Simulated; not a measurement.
How long does RPA@PBE take for C12H4N4?

C12H4N4 (SMILES N#CC(C#N)=c1ccc(=C(C#N)C#N)cc1) has 20 atoms, and is taken here as neutral and with spin multiplicity 1. A run at the RPA@PBE/def2-SVP level (244 basis functions) needed 11 s, on 4 threads of an Arm Neoverse V2, building on an earlier run. Every run below took under a minute.

Neighbour distances: C–N 1.18 Å, C–C 1.37 to 1.44 Å, C–H 1.10 Å. Single points, computed with an electronic-structure code. Settings: no search from other starts. Hardware for each run: 4 threads of an Arm Neoverse V2.

Method     Basis                      Energy (hartree)  Correlation energy (hartree)  HOMO–LUMO gap (eV)  Wall time  Notes
PBE-D4     def2-SVP (244 functions)   −677.30660        –                             1.39                4.0 s      started from an earlier run
r²SCAN-D4  def2-TZVP (520 functions)  −678.45493        –                             1.50                19 s       started from an earlier run
HF         6-31G (152 functions)      −674.15408        –                             6.95                2.5 s
B3LYP-D4   6-31G (152 functions)      −678.42485        –                             2.38                3.9 s
PBE0-D4    def2-SVP (244 functions)   −677.29991        –                             2.61                7.0 s      started from an earlier run
MP2        def2-SVP (244 functions)   −676.06809        −2.15525                      –                   16 s       16 frozen orbitals; started from an earlier run
RPA@PBE    def2-SVP (244 functions)   −677.00817        −3.22596                      –                   11 s       16 frozen orbitals; started from an earlier run

With matching settings and hardware, B3LYP-D4/6-31G took about 1.6 times as long as HF/6-31G. No ratio to HF/6-31G is drawn for PBE0-D4/def2-SVP, MP2/def2-SVP or RPA@PBE/def2-SVP, since the runs differ in settings.

The RPA@PBE/def2-SVP run was launched with:
    dft run in.yaml --threads 4 --pin off --events-out ev --progress --plain --max-ram 6963MiB

Each time is the wall time of a single run on a host shared with other jobs, which makes it rough. The times of the program are those of a development build of December 2026. Results belong to these settings; their convergence is not shown here.
